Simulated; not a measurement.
# TbCl6 at 8 levels of theory: results, times and hardware

TbCl6 has 7 atoms, and is taken here with a charge of −3 and with spin multiplicity 7, which need not be its ground state. A run at the RPA@PBE/def2-TZVP level (315 basis functions) took 38 s, on 4 threads of an Intel Xeon 6975P-C (Granite Rapids), building on an earlier run. Every run below took under five minutes.

Neighbour distances: Tb–Cl 2.73 Å. Single points, computed with an electronic-structure code. Settings: unrestricted; no search from other starts. Each one ran with 4 threads of an Intel Xeon 6975P-C (Granite Rapids).

| Method | Basis | Energy (hartree) | Correlation energy (hartree) | Wall time | Notes |
| --- | --- | --- | --- | --- | --- |
| PBE-D4 | def2-TZVP (315 functions) | −3584.14651 | – | 31 s | core potential; started from an earlier run; also forces |
| r²SCAN-D4 | def2-TZVP (315 functions) | −3584.86125 | – | 81 s | core potential; started from an earlier run; also forces |
| HF | ANO-RCC-VTZP (308 functions) | −14470.70869 | – | 3.1 min | also forces |
| B3LYP-D4 | def2-TZVP (315 functions) | −3585.37714 | – | 30 s | core potential; started from an earlier run |
| PBE0-D4 | def2-TZVP (315 functions) | −3584.23272 | – | 32 s | core potential; started from an earlier run |
| r²SCANh-D4 | def2-TZVP (315 functions) | −3584.82363 | – | 62 s | core potential; started from an earlier run |
| MP2 | def2-TZVP (315 functions) | −3580.72233 | −2.14223 | 93 s | 34 frozen orbitals; core potential; started from an earlier run |
| RPA@PBE | def2-TZVP (315 functions) | −3581.60811 | −3.20023 | 38 s | 34 frozen orbitals; core potential; started from an earlier run |

No ratio to PBE-D4/def2-TZVP is drawn for the higher levels, because of different settings or a start from an earlier run. The highest filled level lies above zero in at least one run, where the extra charge is then held only by the finite basis.

The RPA@PBE/def2-TZVP run was launched with `dft run in.yaml --threads 4 --pin off --events-out ev --progress --plain --max-ram 6963MiB`.

Times are wall-clock times, each measured once on a shared host, where other jobs can slow it. The times of the program are those of a development build of December 2026. The results hold for the settings shown, and need not be converged.
